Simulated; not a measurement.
# Timings for GaSi2NH6Cl2: HF and r²SCAN

GaSi2NH6Cl2 has 12 atoms, and is taken here as neutral and with spin multiplicity 1. A run at the r²SCAN-D4/def2-SVP level (148 basis functions) took 4.2 s, on 2 threads of an Arm Neoverse V1. Every run below took under ten seconds.

Neighbour distances include: Ga–Cl 2.11 to 2.40 Å, Ga–Si 2.39 Å, Ga–N 2.02 Å, Si–Cl 2.15 Å. Single points, run with an electronic-structure code. Each one ran with 2 threads of an Arm Neoverse V1.
- r²SCAN-D4 (def2-SVP, 148 functions; no search from other starts): 4.2 s; energy −3481.83811 hartree, HOMO–LUMO gap 4.66 eV
- HF (STO-3G, 65 functions): 0.64 s; energy −3438.65973 hartree

No ratio is drawn from the two times, since the runs differ in settings.

The r²SCAN-D4/def2-SVP run was launched with `dft run input.yaml --threads 2 --pin off --max-ram 6090MiB --events-out events.jsonl --progress --plain --runs-dir runs`.

Times are wall-clock times, each measured once on a shared host, where other jobs can slow it. The times of the program are those of a development build of December 2026. Unless noted, its times include a search for a lower state from other starts. The results hold for the settings shown, and need not be converged.
